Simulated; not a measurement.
# NbSn7O16 at 3 levels of theory: results, times and hardware

The system is a supercell of composition NbSn7O16. A run at the HSE06 level (24 atoms, 1×1×1 shifted k mesh) needed 19 s, on 8 threads of an AMD EPYC 9R45 (Zen 5), building on an earlier run. Every run below took under a minute.

Cell: 24 atoms, edges of 6.827, 6.827 and 6.476 Å, angles of 90°, 12.58 Å³ per atom. Single points with forces, run with an electronic-structure code. Settings: a 1×1×1 shifted k mesh; spin-polarised; total moment held.
- PBE (plane waves to 550 eV with PAW (an earlier set)): 6.6 s on one NVIDIA H100 GPU and 2 threads of an AMD EPYC 7R13 (Zen 3); gap 0.23 eV, largest force 0.022 eV/Å, net moment 1.00 μB
- r²SCAN (plane waves to 500 eV with PAW (an earlier set)): 5.9 s on one NVIDIA H100 GPU and 2 threads of an AMD EPYC 7R13 (Zen 3); gap 0.71 eV, largest force 0.454 eV/Å, net moment 1.00 μB
- HSE06 (plane waves to 420 eV with PAW (an earlier set); started from an earlier run; also populations, field gradients and analysis of states): 19 s on 8 threads of an AMD EPYC 9R45 (Zen 5); gap 1.73 eV, largest force 0.465 eV/Å, net moment 1.00 μB
- HSE06 (plane waves to 420 eV with PAW (an earlier set); started from an earlier run; also populations, field gradients and analysis of states): 26 s on one NVIDIA H100 GPU and 2 threads of an AMD EPYC 7R13 (Zen 3); gap 1.73 eV, largest force 0.465 eV/Å, net moment 1.00 μB

No ratio to PBE is drawn for r²SCAN, HSE06 (CPU) or HSE06 (GPU), since the runs differ in hardware or settings.

The HSE06 (CPU) run was launched with `dft run input.yaml --threads 8 --pin off --max-ram 19783MiB --backend cpu --events-out ev --progress --plain --runs-dir out`.

Times are wall-clock times, each measured once on a host shared with other jobs, which makes it rough. Other jobs may have used the GPU too. The times of the program are those of a development build of December 2026. With spin, its times can include a search for a lower state. Gaps lie between the cell's highest filled and lowest empty level on the k mesh. The 1×1×1 mesh is coarse, and a denser one would cost more. Results belong to these settings; their convergence is not shown here.
